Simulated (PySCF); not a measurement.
# The cost of calculations on C6H12O2

C6H12O2 (SMILES CC(C)C(C)OC=O) has 20 atoms, and is taken here as neutral and with spin multiplicity 1. An NMR calculation at the PBE0/pcSseg-1 level (196 basis functions) needed 37 s in PySCF, on 1 thread of an Arm Neoverse V2. Every run below took under a minute.

Neighbour distances: C–O 1.20 to 1.44 Å, C–C 1.53 to 1.54 Å, C–H 1.09 to 1.11 Å. NMR calculations with field gradients, run with PySCF 2.14.0 (with in-house routines). Settings: pcSseg-1 (196 functions); density fitting. Each one ran with 1 thread of an Arm Neoverse V2.

| Method | Mean C shielding (ppm) | Mean H shielding (ppm) | HOMO–LUMO gap (eV) | Wall time | Notes |
| --- | --- | --- | --- | --- | --- |
| KT3 | 130.2 | 29.58 | 5.93 | 26 s | continuum solvent, tetrahydrofuran |
| PBE0 | 130.7 | 29.60 | 8.48 | 37 s | also fields on a grid |

No ratio is drawn from the two times, since the runs differ in settings.

Each time is the wall time of a single run on a host shared with other jobs, which makes it rough. Results belong to these settings; their convergence is not shown here.
